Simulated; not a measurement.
# Timings for C5H7N2O: r²SCAN, CCSD(T) and more

C5H7N2O (SMILES Cc1[nH+]ccn1C=O) has 15 atoms, and is taken here with a charge of +1 and with spin multiplicity 1. A run at the CCSD(T)/def2-SVP level (147 basis functions) finished in 29 s, on 4 threads of an Arm Neoverse V2.

Neighbour distances include: C–O 1.19 Å, C–N 1.34 to 1.45 Å, C–C 1.36 to 1.48 Å, N–H 1.02 Å. Single points, run with an electronic-structure code. Each one ran with 4 threads of an Arm Neoverse V2.
- MP2 (def2-TZVPP, 346 functions; 8 frozen orbitals): 7.5 s; energy −378.52288 hartree, correlation energy −1.41323 hartree
- CCSD(T) (def2-SVP, 147 functions; 8 frozen orbitals): 29 s; energy −377.93314 hartree, correlation energy −1.24805 hartree

No ratio is drawn from the two times, since the runs differ in settings.

Another geometry was used too. Neighbour distances include: C–O 1.18 Å, C–N 1.33 to 1.43 Å, C–C 1.35 to 1.46 Å, N–H 1.01 Å. Single point, computed with an electronic-structure code. Settings: def2-SVP (147 functions); no search from other starts. r²SCAN-D4 took 1.4 s on 4 threads of an Arm Neoverse V2. Result: energy −378.75331 hartree.

The CCSD(T)/def2-SVP run was launched with `dft run input.yaml --threads 4 --pin off --max-ram 7830MiB --events-out events.jsonl --progress --plain --runs-dir runs`.

Each time is the wall time of a single run on a shared host, where other jobs can slow it. The program was a development build of December 2026, and later builds may differ in speed. Unless noted, its times include a search for a lower state from other starts. The results hold for the settings shown, and need not be converged.
